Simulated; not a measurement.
# The cost of calculations on C4H6S

C4H6S (SMILES C=CSC=C) has 11 atoms, and is taken here as neutral and with spin multiplicity 3, which need not be its ground state. A run at the B3LYP/6-31G* level (91 basis functions) took 17 s, on 1 thread of an Arm Neoverse V2. Every run below took under a minute.

Neighbour distances: C–S 1.74 Å, C–C 1.33 Å, C–H 1.08 to 1.09 Å. Single points, computed with an electronic-structure code. Settings: unrestricted. Each run used 1 thread of an Arm Neoverse V2.

| Method | Basis | Energy (hartree) | Wall time |
| --- | --- | --- | --- |
| HF | 3-21G (61 functions) | −549.47474 | 4.8 s |
| B3LYP | 6-31G* (91 functions) | −554.02563 | 17 s |

No ratio is drawn from the two times, since the runs differ in settings.

The B3LYP/6-31G* run was launched with `dft run in.yaml --threads 1 --pin off --max-ram 3480MiB --events-out events.jsonl --progress --plain --runs-dir runs`.

Times are wall-clock times, each measured once on a shared host, where other jobs can slow it. The times of the program are those of a development build of December 2026. Unless noted, its times include a search for a lower state from other starts. The results hold for the settings shown, and need not be converged.
